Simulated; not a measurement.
# Timings for CH2BNO: PBE, PBE0 and more

CH2BNO has 6 atoms, and is taken here as neutral and with spin multiplicity 3, which need not be its ground state. A run at the PBE0-D4/def2-TZVP level (136 basis functions) needed 1.3 s, on 4 threads of an Arm Neoverse V2. Every run below took under ten seconds.

Neighbour distances: C–O 1.18 Å, C–N 1.21 Å, B–N 1.41 Å, B–H 1.20 Å. Single points, run with an electronic-structure code. Settings: def2-TZVP (136 functions); unrestricted; no search from other starts. Each one ran with 4 threads of an Arm Neoverse V2.

| Method | Energy (hartree) | Wall time | Notes |
| --- | --- | --- | --- |
| PBE-D4 | −193.86431 | 1.1 s | started from an earlier run |
| r²SCAN-D4 | −193.98166 | 2.2 s | started from an earlier run |
| PBE0-D4 | −193.85059 | 1.3 s |  |

No ratio to PBE-D4 is drawn for r²SCAN-D4 or PBE0-D4, because of different settings or a start from an earlier run.

The PBE0-D4 run was launched with `dft run in.yaml --threads 4 --pin off --events-out ev --progress --plain --max-ram 3916MiB`.

Each time is the wall time of a single run on a shared host, where other jobs can slow it. The times of the program are those of a development build of December 2026. The results hold for the settings shown, and need not be converged.
